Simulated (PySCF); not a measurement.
# C3H12GeSi at 2 levels of theory: results, times and hardware

C3H12GeSi (SMILES CCC[SiH2][GeH3]) has 17 atoms, and is taken here as neutral and with spin multiplicity 1. A TDDFT calculation at the PBE0/def2-SVPD level (218 basis functions) needed 33 s in PySCF, on 1 thread of an Arm Neoverse V1.

Neighbour distances include: Ge–Si 2.34 Å, Si–C 1.90 Å, C–C 1.52 to 1.53 Å, Ge–H 1.50 Å. TDDFT calculations with polarisability, computed with PySCF 2.14.0 (with in-house routines). Settings: def2-SVPD (218 functions); density fitting. Each run used 1 thread of an Arm Neoverse V1.
- B97-2 (3 singlets and 5 triplets; continuum solvent, cyclohexane): 32 s; lowest singlet excitation 7.19 eV, HOMO–LUMO gap 8.11 eV
- PBE0 (6 singlets and 2 triplets): 33 s; lowest singlet excitation 7.21 eV, HOMO–LUMO gap 8.34 eV

No ratio is drawn from the two times, since the runs differ in settings.

Each time is the wall time of a single run on a shared host, where other jobs can slow it. Results belong to these settings; their convergence is not shown here.
